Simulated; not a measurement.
# How long does HSE06 take for CdS?

The system is a crystal of composition CdS. A run at the HSE06 level (6 atoms, 6×6×6 k mesh) finished in 36 min, on 4 threads of an Arm Neoverse N1.

Cell: 6 atoms, space group P3_221, edges of 6.604, 6.604 and 4.002 Å, angles of 90°, 90° and 120°, 25.19 Å³ per atom. Single points with forces and stress, run with an electronic-structure code. Settings: plane waves to 420 eV with PAW; no spin polarisation. Hardware for each run: 4 threads of an Arm Neoverse N1.

| Method | k mesh | Gap (eV) | Pressure (GPa) | Largest force (eV/Å) | Wall time | Notes |
| --- | --- | --- | --- | --- | --- | --- |
| PBE | 3×3×4 | 0.98 | 0.0 | 0.003 | 3.5 s |  |
| HSE06 | 6×6×6 | 1.96 | −1.3 | 0.028 | 36 min | also bands on a path, DOS and populations |

No ratio is drawn from the two times, since the runs differ in settings.

The HSE06 run was launched with `dft run input.yaml --threads 4 --pin off --max-ram 8192MiB --backend cpu --events-out ev --progress --plain --runs-dir out`.

Each time is the wall time of a single run on a host shared with other jobs, which makes it rough. The program was a development build of December 2026, and later builds may differ in speed. Gaps are read on the k mesh, which can miss the band edges. Results belong to these settings; their convergence is not shown here.
